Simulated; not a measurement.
# The cost of calculations on BeIn31As32

The system is a supercell of composition BeIn31As32 with a charge of −1 per cell. A run at the HSE06 level (64 atoms, 1×1×1 shifted k mesh) took 78 s, on one NVIDIA GB300 GPU and 8 threads of an Arm Neoverse V2. Every run below took under five minutes.

Cell: 64 atoms, edges of 12.175 Å, angles of 90°, 28.20 Å³ per atom. Single point with forces, populations and analysis of states, run with an electronic-structure code. Settings: plane waves to 420 eV with PAW; a 1×1×1 shifted k mesh; no spin polarisation; symmetry off. HSE06 took 78 s on one NVIDIA GB300 GPU and 8 threads of an Arm Neoverse V2. Result: largest force 0.160 eV/Å.

At one k point in this cell, the results of HSE06 may be off.

Starting cell: 64 atoms, edges of 12.175 Å, angles of 90°, 28.20 Å³ per atom. Its atoms' positions may differ from those above. Relaxation of the atoms, computed with an electronic-structure code. Further output: populations. Settings: plane waves to 420 eV with PAW; a 1×1×1 shifted k mesh; no spin polarisation; symmetry off. PBEsol took 9.4 s on one NVIDIA GB300 GPU and 8 threads of an Arm Neoverse V2. Result: gap 1.07 eV.

The HSE06 run was launched with `dft run in.yaml --threads 8 --pin off --max-ram 118750MiB --runs-dir r --events-out ev --progress --plain --backend cuda --devices 0,`.

Times are wall-clock times, each measured once on a host shared with other jobs, which makes it rough. Other jobs may have used the GPU too. The program was a development build of December 2026, and later builds may differ in speed. Gaps lie between the cell's highest filled and lowest empty level on the k mesh. Results belong to these settings; their convergence is not shown here.
